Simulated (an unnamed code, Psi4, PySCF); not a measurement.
# How long does CCSDT(Q) take for NH3S?

NH3S (SMILES NS) has 5 atoms, and is taken here as neutral and with spin multiplicity 1. A run at the CCSDT(Q)/cc-pVTZ level (106 basis functions) needed 6.5 s in the unnamed code, on one NVIDIA H100 GPU and 2 threads of an AMD EPYC 7R13 (Zen 3).

Neighbour distances: N–S 1.72 Å, S–H 1.34 Å, N–H 1.01 Å. Single points, computed with the unnamed code.

| Method | Basis | Energy (hartree) | Correlation energy (hartree) | Wall time | Hardware | Notes |
| --- | --- | --- | --- | --- | --- | --- |
| PBE | STO-3G (17 functions) | −449.29438 | – | 0.87 s | 1 thread, Arm Neoverse V1 |  |
| SVWN5 | STO-3G (17 functions) | −447.66478 | – | 0.58 s | 1 thread, Arm Neoverse V1 |  |
| r²SCAN | STO-3G (17 functions) | −449.51127 | – | 2.0 s | 1 thread, Arm Neoverse V1 |  |
| HF | STO-3G (17 functions) | −448.61892 | – | 0.08 s | 1 thread, Arm Neoverse V1 |  |
| BHLYP | STO-3G (17 functions) | −449.53611 | – | 0.78 s | 1 thread, Arm Neoverse V1 |  |
| PBE0 | STO-3G (17 functions) | −449.36807 | – | 0.86 s | 1 thread, Arm Neoverse V1 |  |
| ωB97X | STO-3G (17 functions) | −449.55018 | – | 3.9 s | 1 thread, Arm Neoverse V1 |  |
| B2PLYP | STO-3G (17 functions) | −449.29922 | – | 1.1 s | 1 thread, Arm Neoverse V1 | 6 frozen orbitals |
| MP2 | STO-3G (17 functions) | −448.68919 | −0.07026 | 0.10 s | 1 thread, Arm Neoverse V1 | 6 frozen orbitals |
| RPA@PBE | STO-3G (17 functions) | −448.76926 | −0.15664 | 1.3 s | 1 thread, Arm Neoverse V1 | 6 frozen orbitals |
| CCSD(T) | STO-3G (17 functions) | −448.71495 | −0.09603 | 0.14 s | 1 thread, Arm Neoverse V1 | 6 frozen orbitals |
| CCSD(T) | 6-31G* (40 functions) | −453.99518 | −0.32130 | 0.80 s | 1 thread, Intel Xeon at 2.7 GHz | 6 frozen orbitals |
| CCSDT | STO-3G (17 functions) | −448.71510 | −0.09618 | 0.18 s | 1 thread, Arm Neoverse V1 | 6 frozen orbitals |
| CCSDT(Q) | STO-3G (17 functions) | −448.71517 | −0.09625 | 0.20 s | 1 thread, Arm Neoverse V1 | 6 frozen orbitals |
| CCSDTQ | STO-3G (17 functions) | −448.71519 | −0.09626 | 2.5 s | 1 thread, Arm Neoverse V1 | 6 frozen orbitals |
| full CI | STO-3G (17 functions) | −448.71519 | – | 0.44 s | 1 thread, Arm Neoverse V1 | 6 frozen orbitals |

On like hardware and at like settings, ωB97X/STO-3G took about 1.9 times as long as r²SCAN/STO-3G, B2PLYP/STO-3G about 0.55 times and RPA@PBE/STO-3G about 0.63 times. A ratio under one can come from fewer iterations or a quieter host. No ratio to r²SCAN/STO-3G is drawn for the other higher levels, because of different hardware or settings or a very short run. CCSDTQ/STO-3G lies 0.24 millihartree below CCSD(T)/STO-3G.

The geometry is the same as above. Single points, run with PySCF 2.14.0. Settings: STO-6G (17 functions). Hardware for each run: 1 thread of an Intel Xeon Platinum 8488C (Sapphire Rapids).

| Method | Energy (hartree) | Correlation energy (hartree) | HOMO–LUMO gap (eV) | Dipole (D) | Notes |
| --- | --- | --- | --- | --- | --- |
| PBE | −452.84969 | – | 6.91 | 0.86 |  |
| r²SCAN | −453.06965 | – | 7.59 | 0.85 |  |
| B3LYP | −453.10800 | – | 9.37 | 0.86 |  |
| B2PLYP | −452.84504 | – | – | – | 6 frozen orbitals |
| MP2 | −452.21767 | −0.07090 | – | – | 6 frozen orbitals |
| CISD | −452.23939 | −0.09262 | – | – | 6 frozen orbitals |
| CCSD(T) | −452.24375 | −0.09698 | – | – | 6 frozen orbitals |
| CCSDT(Q) | −452.24397 | −0.09720 | – | – | 6 frozen orbitals |

No ratio to PBE is drawn for the higher levels, because of a very short run. CCSDT(Q) lies 0.22 millihartree below CCSD(T).

Another geometry was used too. Neighbour distances: N–S 1.70 Å, S–H 1.35 Å, N–H 1.01 Å. Single points, computed with the unnamed code. Settings: cc-pVTZ (106 functions).

| Method | Energy (hartree) | Correlation energy (hartree) | HOMO–LUMO gap (eV) | Wall time | Hardware | Notes |
| --- | --- | --- | --- | --- | --- | --- |
| PBE | −454.52668 | – | 4.96 | 0.98 s | 1 thread, AMD EPYC 7R13 (Zen 3) |  |
| BCCD(T) | −454.18671 | −0.44194 | – | 1.9 s | 1 × NVIDIA H100 + 2 threads, AMD EPYC 7R13 (Zen 3) | 6 frozen orbitals |
| CCSDT(Q) | −454.18811 | −0.44335 | – | 6.5 s | 1 × NVIDIA H100 + 2 threads, AMD EPYC 7R13 (Zen 3) | 6 frozen orbitals |

No ratio to PBE is drawn for BCCD(T) or CCSDT(Q), since the runs differ in hardware.

Neighbour distances: N–S 1.72 Å, S–H 1.34 Å, N–H 1.01 Å. Single points, computed with Psi4 1.11.

| Method | Basis | Energy (hartree) | Correlation energy (hartree) | HOMO–LUMO gap (eV) | Dipole (D) | Hardware | Notes |
| --- | --- | --- | --- | --- | --- | --- | --- |
| r²SCAN | STO-3G (17 functions) | −449.51141 | – | 7.72 | 0.84 | 1 thread, Intel Xeon Platinum 8488C (Sapphire Rapids) |  |
| B3LYP | 6-31G* (40 functions) | −454.71561 | – | 6.89 | 1.13 | 1 thread, AMD EPYC 9R45 (Zen 5) | Cartesian functions; also forces |
| DSD-PBEP86-D2 | 6-311++G(2d,2p) (92 functions) | −455.36072 | – | – | – | 1 thread, AMD EPYC 9R45 (Zen 5) | 6 frozen orbitals; sfX2C; density fitting for correlation |
| MP2 | 6-31G (28 functions) | −453.77148 | −0.16593 | – | – | 1 thread, AMD EPYC 9R45 (Zen 5) | 6 frozen orbitals |
| MP4 | aug-pcseg-0 (39 functions) | −454.22163 | −0.19829 | – | – | 1 thread, AMD EPYC 9R45 (Zen 5) | 6 frozen orbitals; sfX2C; density fitting |

No ratio to r²SCAN/STO-3G is drawn for the higher levels, since the runs differ in hardware and settings.

The CCSDT(Q)/cc-pVTZ run was launched with `dft run in.yaml --threads 2 --pin off --events-out ev --progress --plain --max-ram 16896MiB --backend cuda --devices 0, --max-vram 18GiB`.

Each time is the wall time of a single run on a shared host, where other jobs can slow it. Other jobs may have used the GPU too. The unnamed code was a development build of December 2026, and later builds may differ in speed. Unless noted, its times include a search for a lower state from other starts. The results hold for the settings shown, and need not be converged.
